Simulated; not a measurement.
The cost of calculations on Cu27O14

The system is a supercell of composition Cu27O14 with a charge of −1 per cell. A relaxation of the atoms at the r²SCAN level (41 atoms, 2×2×2 shifted k mesh) needed 7.9 min, on 8 threads of an Intel Xeon 6975P-C (Granite Rapids).

Starting cell: 41 atoms, edges of 7.355, 9.495 and 9.495 Å, angles of 113.6°, 105° and 105°, 13.07 Å³ per atom. Relaxation of the atoms, run with an electronic-structure code. Further output: populations and fields on a grid. Settings: plane waves to 500 eV with PAW; a 2×2×2 shifted k mesh; spin-polarised. r²SCAN took 7.9 min on 8 threads of an Intel Xeon 6975P-C (Granite Rapids). Result: gap 1.30 eV.

Another structure of this composition, at the start: 41 atoms, edges of 7.216, 9.316 and 9.316 Å, angles of 113.6°, 105° and 105°, 12.35 Å³ per atom. Relaxation of the atoms, computed with an electronic-structure code. Further output: populations. Settings: plane waves to 420 eV with PAW; a 2×2×2 shifted k mesh; spin-polarised. LDA took 6.9 min on 4 threads of an Intel Xeon at 2.7 GHz. Result: gap 1.22 eV.

The r²SCAN run was launched with:
    dft run input.yaml --threads 8 --pin off --max-ram 20480MiB --backend cpu --events-out ev --progress --plain --runs-dir out

Each time is the wall time of a single run on a shared host, where other jobs can slow it. The times of the program are those of a development build of December 2026. With spin, its times can include a search for a lower state. Gaps lie between the cell's highest filled and lowest empty level on the k mesh. Some runs may not have reached the lowest state. Results belong to these settings; their convergence is not shown here.
